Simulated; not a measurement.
# What PBE and HSE06 cost for LuHO2

The system is a crystal of composition LuHO2. A run at the HSE06 level (8 atoms, 4×4×4 k mesh) finished in 95 s, on 4 threads of an Arm Neoverse V2.

Cell: 8 atoms, space group Pmn2_1, edges of 3.390, 4.783 and 5.363 Å, angles of 90°, 10.87 Å³ per atom. Single points with forces, stress and bands on a path, computed with an electronic-structure code. Settings: no spin polarisation. Hardware for each run: 4 threads of an Arm Neoverse V2.
- PBE (plane waves to 420 eV with PAW; 8×6×6 mesh): 14 s; gap 4.46 eV, pressure 4.2 GPa, largest force 0.386 eV/Å
- r²SCAN (plane waves to 500 eV with PAW; 8×6×6 mesh): 21 s; gap 4.97 eV, pressure 0.0 GPa, largest force 0.001 eV/Å
- HSE06 (plane waves to 420 eV with PAW; 4×4×4 mesh; also fields on a grid): 95 s; gap 6.30 eV, pressure 1.3 GPa, largest force 0.201 eV/Å
- PBE0 (plane waves to 420 eV with PAW; 4×4×4 mesh): 90 s; gap 7.02 eV, pressure 1.3 GPa, largest force 0.202 eV/Å

No ratio to PBE is drawn for r²SCAN, HSE06 or PBE0, since the runs differ in settings.

Starting cell: 8 atoms, space group Pmn2_1, edges of 3.377, 4.726 and 5.340 Å, angles of 90°, 10.65 Å³ per atom. Relaxation of cell and atoms, run with an electronic-structure code. Further output: fields on a grid. Settings: plane waves to 500 eV with PAW; an 8×6×4 k mesh; no spin polarisation. r²SCAN+rVV10 took 2.7 min on 2 threads of an AMD EPYC 7R13 (Zen 3). Result: relaxed volume 10.74 Å³/atom, gap 4.93 eV.

The HSE06 run was launched with `dft run input.yaml --threads 4 --pin off --max-ram 5529MiB --backend cpu --events-out ev --progress --plain --runs-dir out`.

Each time is the wall time of a single run on a shared host, where other jobs can slow it. The times of the program are those of a development build of December 2026. Gaps are read on the k mesh, which can miss the band edges. The results hold for the settings shown, and need not be converged.
